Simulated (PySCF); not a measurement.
The cost of calculations on C7H9NO

C7H9NO (SMILES C#CC(=O)NC1CCC1) has 18 atoms, and is taken here as neutral and with spin multiplicity 1. An NMR calculation at the PBE0/pcSseg-1 level (198 basis functions) needed 78 s in PySCF, on 1 thread of an Arm Neoverse N1.

Neighbour distances include: C–O 1.21 Å, C–N 1.36 to 1.43 Å, C–C 1.20 to 1.54 Å, N–H 1.01 Å. NMR calculations, run with PySCF 2.14.0 (with in-house routines). Settings: density fitting. Each one ran with 1 thread of an Arm Neoverse N1.

Method   Basis                     Mean C shielding (ppm)  Mean H shielding (ppm)  HOMO–LUMO gap (eV)  Wall time  Notes
B97-2    pcSseg-1 (198 functions)  124.8                   29.00                   6.25                59 s       continuum solvent, cyclohexane
PBE0     pcSseg-1 (198 functions)  124.8                   28.98                   6.62                78 s       also field gradients and fields on a grid
ωB97X-D  IGLO-II (252 functions)   127.3                   29.57                   10.18               95 s

No ratio to B97-2/pcSseg-1 is drawn for PBE0/pcSseg-1 or ωB97X-D/IGLO-II, since the runs differ in settings.

Each time is the wall time of a single run on a shared host, where other jobs can slow it. Results belong to these settings; their convergence is not shown here.
